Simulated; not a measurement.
# Timings for CH2FSSn: HF and r²SCAN

CH2FSSn (SMILES [F][SnH][CH]=S) has 6 atoms, and is taken here as neutral and with spin multiplicity 2. A run at the r²SCAN-D4/def2-SVP level (82 basis functions) needed 10 s, on 1 thread of an AMD EPYC (Zen 3). Every run below took under a minute.

Neighbour distances include: Sn–F 2.06 Å, Sn–C 2.43 Å, C–S 1.59 Å, Sn–H 1.96 Å. Single points, run with an electronic-structure code. Settings: unrestricted. Each one ran with 1 thread of an AMD EPYC (Zen 3).

| Method | Basis | Energy (hartree) | Wall time | Notes |
| --- | --- | --- | --- | --- |
| r²SCAN-D4 | def2-SVP (82 functions) | −751.33755 | 10 s | no search from other starts; core potential |
| HF | STO-3G (48 functions) | −6492.92578 | 24 s |  |

No ratio is drawn from the two times, since the runs differ in settings. ⟨S²⟩ of the unrestricted determinant reaches 1.33, against 0.75 for a pure spin state.

The r²SCAN-D4/def2-SVP run was launched with `dft run input.yaml --threads 1 --pin off --max-ram 2610MiB --events-out events.jsonl --progress --plain --runs-dir runs`.

Each time is the wall time of a single run on a host shared with other jobs, which makes it rough. The program was a development build of December 2026, and later builds may differ in speed. Unless noted, its times include a search for a lower state from other starts. The results hold for the settings shown, and need not be converged.
